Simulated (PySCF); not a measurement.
# Timings for C4H8O: PBE, CCSD(T) and more

C4H8O has 13 atoms, and is taken here with a charge of +1 and with spin multiplicity 2. A run at the CCSD(T)/6-31G* level (86 basis functions) finished in 2.2 min in PySCF, on 1 thread of an Intel Xeon 6975P-C (Granite Rapids). Every run below took under five minutes.

Neighbour distances: C–O 1.40 Å, C–C 1.54 Å, O–H 0.96 Å, C–H 1.09 to 1.10 Å. Single points, run with PySCF 2.14.0. Settings: unrestricted. Each run used 1 thread of an Intel Xeon 6975P-C (Granite Rapids).

| Method | Basis | Energy (hartree) | Correlation energy (hartree) | Wall time | Notes |
| --- | --- | --- | --- | --- | --- |
| BLYP | 6-31G* (86 functions) | −231.96896 | – | 36 s |  |
| PBE | 6-31G* (86 functions) | −231.78141 | – | 37 s |  |
| M06-L | 6-31G* (86 functions) | −232.04028 | – | 72 s |  |
| r²SCAN | 6-31G* (86 functions) | −231.93272 | – | 70 s |  |
| HF | 3-21G (61 functions) | −229.33599 | – | 1.1 s |  |
| B3LYP | 6-31G* (86 functions) | −232.06962 | – | 47 s |  |
| M06-2X | 6-31G* (86 functions) | −231.94664 | – | 90 s |  |
| PBE0 | 6-31G* (86 functions) | −231.79986 | – | 41 s |  |
| B2PLYP | 6-31G* (86 functions) | −231.79471 | – | 51 s | 5 frozen orbitals |
| CCSD(T) | 6-31G* (86 functions) | −231.35392 | −0.74225 | 2.2 min | 5 frozen orbitals |

With matching settings and hardware, PBE0/6-31G* took about 1.1 times as long as PBE/6-31G*, B2PLYP/6-31G* about 1.4 times and CCSD(T)/6-31G* about 3.6 times. The T1 diagnostic reaches 0.046, so coupled cluster is less dependable here than usual.

The CCSD(T)/6-31G* run was launched with `OMP_NUM_THREADS=1 python calc.py`.

Each time is the wall time of a single run on a shared host, where other jobs can slow it. The results hold for the settings shown, and need not be converged.
